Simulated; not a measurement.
# How long does CCSD(T) take for CH6AsGaSi?

CH6AsGaSi has 10 atoms, and is taken here as neutral and with spin multiplicity 1. A run at the CCSD(T)/def2-TZVPP level (253 basis functions) finished in 4.4 min, on 4 threads of an Arm Neoverse V2. Every run below took under five minutes.

Neighbour distances include: Ga–As 2.46 Å, Si–As 2.31 Å, Ga–Si 2.68 Å, C–As 2.06 Å. Single points, computed with an electronic-structure code. Each one ran with 4 threads of an Arm Neoverse V2.

| Method | Basis | Energy (hartree) | Correlation energy (hartree) | HOMO–LUMO gap (eV) | Dipole (D) | Wall time | Notes |
| --- | --- | --- | --- | --- | --- | --- | --- |
| LDA | def2-TZVPP (253 functions) | −4484.07335 | – | 3.50 | – | 1.8 s |  |
| revPBE-D4 | def2-TZVPP (253 functions) | −4491.57956 | – | 3.66 | – | 2.9 s |  |
| B97M-V | def2-TZVPP (253 functions) | −4491.08962 | – | 4.02 | – | 14 s |  |
| r²SCAN-D4 | def2-TZVPP (253 functions) | −4491.87524 | – | 4.09 | 1.28 | 7.5 s | also forces |
| CAM-B3LYP-D4 | def2-TZVPP (253 functions) | −4492.15982 | – | 7.40 | – | 6.5 s |  |
| HSE06-D4 | def2-TZVPP (253 functions) | −4491.24552 | – | 4.57 | – | 6.0 s |  |
| PBE0-D4 | def2-TZVPP (253 functions) | −4491.25412 | – | 5.32 | – | 5.5 s |  |
| B2PLYP | def2-TZVPP (253 functions) | −4491.03747 | – | – | – | 8.5 s | 24 frozen orbitals |
| MP2 | def2-QZVPP (485 functions) | −4489.18546 | −1.36163 | – | – | 34 s | 24 frozen orbitals |
| RPA@PBE | def2-TZVPP (253 functions) | −4488.96461 | −1.31589 | – | – | 7.0 s | 24 frozen orbitals |
| CCSD(T) | def2-TZVPP (253 functions) | −4488.60309 | −0.87452 | – | – | 4.4 min | 24 frozen orbitals |

With matching settings and hardware, B2PLYP/def2-TZVPP took about 4.9 times as long as LDA/def2-TZVPP, RPA@PBE/def2-TZVPP about 4.0 times and CCSD(T)/def2-TZVPP about 150 times. No ratio to LDA/def2-TZVPP is drawn for r²SCAN-D4/def2-TZVPP or MP2/def2-QZVPP, since the runs differ in settings.

The CCSD(T)/def2-TZVPP run was launched with `dft run in.yaml --threads 4 --pin off --events-out ev --progress --plain --max-ram 10444MiB`.

Times are wall-clock times, each measured once on a host shared with other jobs, which makes it rough. The times of the program are those of a development build of December 2026. Unless noted, its times include a search for a lower state from other starts. The results hold for the settings shown, and need not be converged.
